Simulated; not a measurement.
# What PBE and CCSD(T) cost for TiO2

TiO2 has 3 atoms, and is taken here with a charge of −1 and with spin multiplicity 4, which need not be its ground state. A run at the CCSD(T)/def2-TZVPPD level (147 basis functions) needed 38 s, on 2 threads of an Intel Xeon Platinum 8259CL (Cascade Lake), building on an earlier run. Every run below took under a minute.

Neighbour distances: Ti–O 1.88 Å, O–O 1.47 Å. Single points, computed with an electronic-structure code. Settings: unrestricted; started from an earlier run. Hardware for each run: 2 threads of an Intel Xeon Platinum 8259CL (Cascade Lake).

| Method | Basis | Energy (hartree) | Correlation energy (hartree) | Wall time | Notes |
| --- | --- | --- | --- | --- | --- |
| BLYP-D4 | def2-TZVPD (128 functions) | −999.94665 | – | 3.7 s | no search from other starts |
| PBE-D4 | def2-TZVPD (128 functions) | −999.55967 | – | 3.3 s | no search from other starts |
| B97M-V | def2-TZVPD (128 functions) | −999.65498 | – | 12 s | no search from other starts |
| r²SCAN-D4 | def2-TZVPD (128 functions) | −999.82121 | – | 11 s | no search from other starts |
| HF | def2-TZVPD (128 functions) | −998.14447 | – | 4.3 s | no search from other starts |
| CAM-B3LYP-D4 | def2-TZVPD (128 functions) | −999.89542 | – | 11 s | no search from other starts |
| LC-ωPBE | def2-TZVPD (128 functions) | −999.63464 | – | 9.5 s | no search from other starts |
| PBE0-D4 | def2-TZVPD (128 functions) | −999.55294 | – | 17 s |  |
| MP2 | def2-TZVPD (128 functions) | −998.91743 | −0.77295 | 3.5 s | 7 frozen orbitals; no search from other starts |
| RPA@PBE | def2-TZVPD (128 functions) | −999.29399 | −1.25451 | 4.8 s | 7 frozen orbitals; no search from other starts |
| CCSD(T) | def2-TZVPPD (147 functions) | −999.02316 | −0.87578 | 38 s | 7 frozen orbitals; no search from other starts |

No ratio to PBE-D4/def2-TZVPD is drawn for the higher levels, because of different settings or a start from an earlier run. The highest filled level lies above zero in at least one run, where the extra charge is then held only by the finite basis. The T1 diagnostic reaches 0.046, so coupled cluster is less dependable here than usual.

The CCSD(T)/def2-TZVPPD run was launched with `dft run in.yaml --threads 2 --pin off --events-out ev --progress --plain --max-ram 4352MiB`.

Times are wall-clock times, each measured once on a shared host, where other jobs can slow it. The program was a development build of December 2026, and later builds may differ in speed. Unless noted, its times include a search for a lower state from other starts. Results belong to these settings; their convergence is not shown here.
